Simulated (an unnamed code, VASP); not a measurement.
# How long does HSE06 take for Ga16As3P13?

The system is a periodic cell of composition Ga16As3P13. A run at the HSE06 level (96 atoms, 1×1×1 k mesh) took 77 s in the unnamed code, on one NVIDIA GB300 GPU and 8 threads of an Arm Neoverse V2.

Cell: 96 atoms, space group P1, edges of 11.568, 13.382 and 12.739 Å, angles of 90°, 20.54 Å³ per atom. Single point with forces, populations and analysis of states, computed with the unnamed code. Settings: plane waves to 420 eV with PAW; a 1×1×1 k mesh; no spin polarisation. HSE06 took 77 s on one NVIDIA GB300 GPU and 8 threads of an Arm Neoverse V2. Result: gap 2.07 eV, largest force 0.083 eV/Å.

The cell is the same as above. Single point with forces and stress, computed with VASP 6.6.1. Settings: plane waves to 500 eV with PAW (As, Ga_d, P); a 1×1×1 shifted k mesh; no spin polarisation; symmetry off; PBEsol. Result: gap 1.54 eV, pressure 0.0 GPa, largest force 0.024 eV/Å.

The HSE06 run was launched with `dft run in.yaml --threads 8 --pin off --max-ram 118750MiB --runs-dir r --events-out ev --progress --plain --backend cuda --devices 0,`.

Each time is the wall time of a single run on a shared host, where other jobs can slow it. Other jobs may have used the GPU too. The times of the unnamed code are those of a development build of December 2026. Gaps are read on the k mesh, which can miss the band edges. The results hold for the settings shown, and need not be converged.
